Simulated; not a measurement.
# Timings for C6H18Ga2O2: PBE, PBE0 and more

C6H18Ga2O2 has 28 atoms, and is taken here with a charge of +1 and with spin multiplicity 2. A run at the PBE0-D4/def2-SVP level (266 basis functions) took 21 s, on 4 threads of an Intel Xeon Platinum 8259CL (Cascade Lake). Every run below took under a minute.

Neighbour distances include: Ga–Ga 2.99 Å, Ga–O 1.95 to 1.96 Å, C–O 1.43 Å, C–C 1.52 Å. Single points, computed with an electronic-structure code. Settings: def2-SVP (266 functions); unrestricted; no search from other starts. Hardware for each run: 4 threads of an Intel Xeon Platinum 8259CL (Cascade Lake).

| Method | Energy (hartree) | Wall time | Notes |
| --- | --- | --- | --- |
| PBE-D4 | −4237.56068 | 10 s | started from an earlier run |
| HF | −4232.89079 | 22 s | started from an earlier run |
| PBE0-D4 | −4237.67658 | 21 s |  |

No ratio to PBE-D4 is drawn for PBE0-D4, since the runs differ in settings.

The PBE0-D4 run was launched with `dft run in.yaml --threads 4 --pin off --events-out ev --progress --plain --max-ram 6963MiB`.

Each time is the wall time of a single run on a shared host, where other jobs can slow it. The program was a development build of December 2026, and later builds may differ in speed. Results belong to these settings; their convergence is not shown here.
